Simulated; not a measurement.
# How long does CCSD(T) take for AlBSi2H8O?

AlBSi2H8O (SMILES [AlH2][O]B[SiH2][SiH3]) has 13 atoms, and is taken here as neutral and with spin multiplicity 1. A run at the CCSD(T)/def2-TZVPP level (300 basis functions) finished in 3.4 min, on 4 threads of a virtual AMD Turin. Every run below took under five minutes.

Neighbour distances include: Si–Si 2.34 Å, Al–O 1.69 Å, B–Si 2.03 Å, B–O 1.33 Å. Single points, computed with an electronic-structure code. Each run used 4 threads of a virtual AMD Turin.

| Method | Basis | Energy (hartree) | Correlation energy (hartree) | HOMO–LUMO gap (eV) | Dipole (D) | Wall time | Notes |
| --- | --- | --- | --- | --- | --- | --- | --- |
| LDA | def2-TZVPP (300 functions) | −922.15732 | – | 3.70 | – | 2.8 s |  |
| revPBE-D4 | def2-TZVPP (300 functions) | −926.24113 | – | 3.89 | – | 3.2 s |  |
| B97M-V | def2-TZVPP (300 functions) | −926.21695 | – | 4.28 | – | 11 s |  |
| r²SCAN-D4 | def2-TZVPP (300 functions) | −926.28846 | – | 4.33 | 1.57 | 5.5 s | also forces |
| HSE06-D4 | def2-TZVPP (300 functions) | −925.92305 | – | 5.03 | – | 6.5 s |  |
| PBE0-D4 | def2-TZVPP (300 functions) | −925.94908 | – | 5.79 | – | 4.9 s |  |
| ωB97X-V | def2-TZVPP (300 functions) | −926.26480 | – | 9.95 | – | 12 s |  |
| PBE-QIDH | def2-TZVPP (300 functions) | −925.66722 | – | – | – | 10 s | 17 frozen orbitals |
| MP2 | def2-QZVPP (564 functions) | −924.87554 | −0.71322 | – | – | 34 s | 17 frozen orbitals |
| RPA@PBE | def2-TZVPP (300 functions) | −925.28452 | −1.22626 | – | – | 9.5 s | 17 frozen orbitals |
| CCSD(T) | def2-TZVPP (300 functions) | −924.89094 | −0.75890 | – | – | 3.4 min | 17 frozen orbitals |

On like hardware and at like settings, PBE-QIDH/def2-TZVPP took about 3.5 times as long as LDA/def2-TZVPP, RPA@PBE/def2-TZVPP about 3.4 times and CCSD(T)/def2-TZVPP about 73 times. No ratio to LDA/def2-TZVPP is drawn for r²SCAN-D4/def2-TZVPP or MP2/def2-QZVPP, since the runs differ in settings.

Each time is the wall time of a single run on a shared host, where other jobs can slow it. The program was a development build of December 2026, and later builds may differ in speed. Unless noted, its times include a search for a lower state from other starts. Results belong to these settings; their convergence is not shown here.
